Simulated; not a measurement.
# The cost of calculations on CH7KN2Si

CH7KN2Si has 12 atoms, and is taken here as neutral and with spin multiplicity 1. A run at the r²SCAN-D4/def2-SVP level (119 basis functions) took 3.6 s, on 2 threads of an Intel Xeon at 2.7 GHz. Every run below took under ten seconds.

Neighbour distances include: K–Si 3.27 Å, K–N 2.41 Å, Si–N 1.68 to 1.74 Å, C–N 1.44 Å. Single points, computed with an electronic-structure code. Each one ran with 2 threads of an Intel Xeon at 2.7 GHz.

| Method | Basis | Energy (hartree) | Wall time | Notes |
| --- | --- | --- | --- | --- |
| r²SCAN-D4 | def2-SVP (119 functions) | −1040.84158 | 3.6 s | no search from other starts |
| HF | STO-3G (44 functions) | −1027.62269 | 0.43 s |  |

No cost ratio is given, since the runs differ in settings.

The r²SCAN-D4/def2-SVP run was launched with `dft run input.yaml --threads 2 --pin off --max-ram 4350MiB --events-out events.jsonl --progress --plain --runs-dir runs`.

Times are wall-clock times, each measured once on a shared host, where other jobs can slow it. The times of the program are those of a development build of December 2026. Unless noted, its times include a search for a lower state from other starts. The results hold for the settings shown, and need not be converged.
